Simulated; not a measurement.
# BaF2 at 6 levels of theory: results, times and hardware

The system is a crystal of composition BaF2. A run at the G₀W₀@HSE06 level (6 atoms, 6×6×2 k mesh) finished in 49 s, on one NVIDIA H100 GPU and 2 threads of an AMD EPYC 7R13 (Zen 3). Every run below took under five minutes.

Cell: 6 atoms, space group P6_3/mmc, edges of 4.455, 4.455 and 6.217 Å, angles of 90°, 90° and 120°, 17.81 Å³ per atom. Single points, run with an electronic-structure code. Settings: no spin polarisation.

| Method | Basis | k mesh | Gap (eV) | Pressure (GPa) | Wall time | Hardware | Notes |
| --- | --- | --- | --- | --- | --- | --- | --- |
| PBE | PAW, 420 eV | 6×6×4 | 5.98 | −0.9 | 3.7 s | 1 thread, Intel Xeon Platinum 8488C (Sapphire Rapids) | also forces and stress |
| r²SCAN | PAW, 500 eV | 6×6×4 | 6.67 | −3.1 | 12 s | 1 thread, virtual AMD Turin (Zen 5) | also forces and stress |
| HSE06 | PAW, 420 eV | 6×6×4 | 7.99 | −2.3 | 2.1 min | 1 × NVIDIA H100 + 2 threads, AMD EPYC 7R13 (Zen 3) | also forces, stress and bands on a path |
| PBE0 | PAW, 420 eV | 6×6×4 | 8.75 | −2.5 | 63 s | 1 × NVIDIA H100 + 2 threads, AMD EPYC 7R13 (Zen 3) | also forces, stress, bands on a path and fields on a grid |
| G₀W₀@HSE06 | PAW, 420 eV | 6×6×2 | 9.59 | – | 49 s | 1 × NVIDIA H100 + 2 threads, AMD EPYC 7R13 (Zen 3) | 242 empty bands; screening to 100 eV; contour deformation |
| G₀W₀@PBEsol | PAW, 420 eV | 6×6×2 | 8.84 | – | 29 s | 1 × NVIDIA H100 + 2 threads, AMD EPYC 7R13 (Zen 3) | 537 empty bands; screening to 170 eV; contour deformation |

No ratio to PBE is drawn for the higher levels, since the runs differ in hardware and settings. The gap is 2.01 eV wider with HSE06 than with PBE. The 9.59 eV of G₀W₀@HSE06 is a quasiparticle gap; its starting point has 7.99 eV.

The starting cell is the same as above. Relaxations of cell and atoms, computed with an electronic-structure code. Further output: fields on a grid. Settings: a 6×6×4 k mesh; no spin polarisation.

| Method | Basis | Relaxed volume (Å³/atom) | Gap (eV) | Wall time | Hardware |
| --- | --- | --- | --- | --- | --- |
| PBE | PAW, 420 eV | 17.67 | 6.04 | 30 s | 1 thread, Intel Xeon Platinum 8488C (Sapphire Rapids) |
| r²SCAN | PAW, 500 eV | 16.80 | 6.65 | 60 s | 1 thread, virtual AMD Turin (Zen 5) |

No cost ratio is given, since the runs differ in hardware and settings.

The r²SCAN (relaxation) run was launched with `dft run input.yaml --threads 1 --pin off --max-ram 3072MiB --backend cpu --events-out ev --progress --plain --runs-dir out`.

Each time is the wall time of a single run on a shared host, where other jobs can slow it. Other jobs may have used the GPU too. The times of the program are those of a development build of December 2026. Gaps are read on the k mesh, which can miss the band edges. Results belong to these settings; their convergence is not shown here.
